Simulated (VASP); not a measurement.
# Timings for Ni3Si8: PBE and r²SCAN

The system is a supercell of composition Ni3Si8. A run at the r²SCAN level (11 atoms, 3×3×3 k mesh) needed 8.5 min in VASP, with 1 MPI rank on an AMD EPYC (Zen 5).

Cell: 11 atoms, edges of 5.443 Å, angles of 90°, 14.66 Å³ per atom. Single points with forces and stress, computed with VASP 6.6.1. Settings: no spin polarisation. Hardware for each run: 1 MPI rank on an AMD EPYC (Zen 5).

| Method | Basis | k mesh | Gap (eV) | Pressure (GPa) | Largest force (eV/Å) | Wall time |
| --- | --- | --- | --- | --- | --- | --- |
| PBE | PAW (Ni, Si), 520 eV | 6×6×6 | none | 4.0 | 0.144 | 9.8 min |
| r²SCAN | PAW (Ni, Si), 580 eV | 3×3×3 | 0.01 | 1.0 | 0.131 | 8.5 min |

No cost ratio is given, since the runs differ in settings. The time of r²SCAN includes a first step with PBE, which took 2.2 min.

Each step of the r²SCAN run was launched with `mpirun -np 1 vasp_std > vasp.out`.

Each time is the wall time of a single run on a shared host, where other jobs can slow it. Gaps lie between the cell's highest filled and lowest empty level on the k mesh. Results belong to these settings; their convergence is not shown here.
